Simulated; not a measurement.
# Timings for C16H10S4: PBE and PBE0

C16H10S4 has 30 atoms, and is taken here with a charge of +1 and with spin multiplicity 2. A run at the PBE0-D4/def2-TZVP level (704 basis functions) finished in 17 s, on one NVIDIA H100 GPU and 2 threads of an AMD EPYC 7R13 (Zen 3). Every run below took under a minute.

Neighbour distances: C–S 1.73 to 1.75 Å, C–C 1.38 to 1.45 Å, C–H 1.10 Å. Single points, run with an electronic-structure code. Settings: def2-TZVP (704 functions); unrestricted; no search from other starts; density fitting. Each run used one NVIDIA H100 GPU and 2 threads of an AMD EPYC 7R13 (Zen 3).

| Method | Energy (hartree) | Wall time | Notes |
| --- | --- | --- | --- |
| PBE-D4 | −2207.12102 | 8.5 s | started from an earlier run |
| PBE0-D4 | −2207.26608 | 17 s |  |

No cost ratio is given, since the runs differ in settings.

The PBE0-D4 run was launched with `dft run in.yaml --threads 2 --pin off --events-out ev --progress --plain --max-ram 32768MiB --backend cuda --devices 0, --max-vram 18GiB`.

Each time is the wall time of a single run on a shared host, where other jobs can slow it. Other jobs may have used the GPU too. The program was a development build of December 2026, and later builds may differ in speed. The results hold for the settings shown, and need not be converged.
